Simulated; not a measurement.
# Sc7Al9N16 at 2 levels of theory: results, times and hardware

The system is a periodic cell of composition Sc7Al9N16. A run at the HSE06 level (96 atoms, 1×1×1 k mesh) needed 7.7 min, on 7 threads of an Arm Neoverse V2.

Cell: 96 atoms, space group P1, edges of 9.974, 11.629 and 9.747 Å, angles of 90°, 11.78 Å³ per atom. Single points with forces, populations and analysis of states, computed with an electronic-structure code. Settings: a 1×1×1 k mesh; no spin polarisation. Each run used 7 threads of an Arm Neoverse V2.
- r²SCAN (plane waves to 500 eV with PAW): 36 s; gap 3.31 eV, largest force 0.305 eV/Å
- HSE06 (plane waves to 420 eV with PAW): 7.7 min; gap 4.13 eV, largest force 0.261 eV/Å

No cost ratio is given, since the runs differ in settings.

The HSE06 run was launched with `dft run in.yaml --threads 7 --pin off --max-ram 26600MiB --runs-dir r --events-out ev --progress --plain`.

Times are wall-clock times, each measured once on a shared host, where other jobs can slow it. The times of the program are those of a development build of December 2026. Gaps are read on the k mesh, which can miss the band edges. Results belong to these settings; their convergence is not shown here.
